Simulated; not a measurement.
Timings for C6H8FN: HF and r²SCAN

C6H8FN (SMILES N#CCCCC=CF) has 16 atoms, and is taken here as neutral and with spin multiplicity 1. A run at the r²SCAN-D4/def2-SVP level (152 basis functions) needed 2.2 s, on 4 threads of an Arm Neoverse V1. Every run below took under ten seconds.

Neighbour distances: C–F 1.34 Å, C–N 1.14 Å, C–C 1.32 to 1.53 Å, C–H 1.08 to 1.09 Å. Single points, run with an electronic-structure code. Each one ran with 4 threads of an Arm Neoverse V1.

Method     Basis                     Energy (hartree)  Wall time  Notes
r²SCAN-D4  def2-SVP (152 functions)  −387.49532        2.2 s      no search from other starts
HF         STO-3G (48 functions)     −380.81941        0.22 s

No cost ratio is given, since the runs differ in settings.

The r²SCAN-D4/def2-SVP run was launched with:
    dft run input.yaml --threads 4 --pin off --max-ram 7830MiB --events-out events.jsonl --progress --plain --runs-dir runs

Each time is the wall time of a single run on a host shared with other jobs, which makes it rough. The times of the program are those of a development build of December 2026. Unless noted, its times include a search for a lower state from other starts. The results hold for the settings shown, and need not be converged.
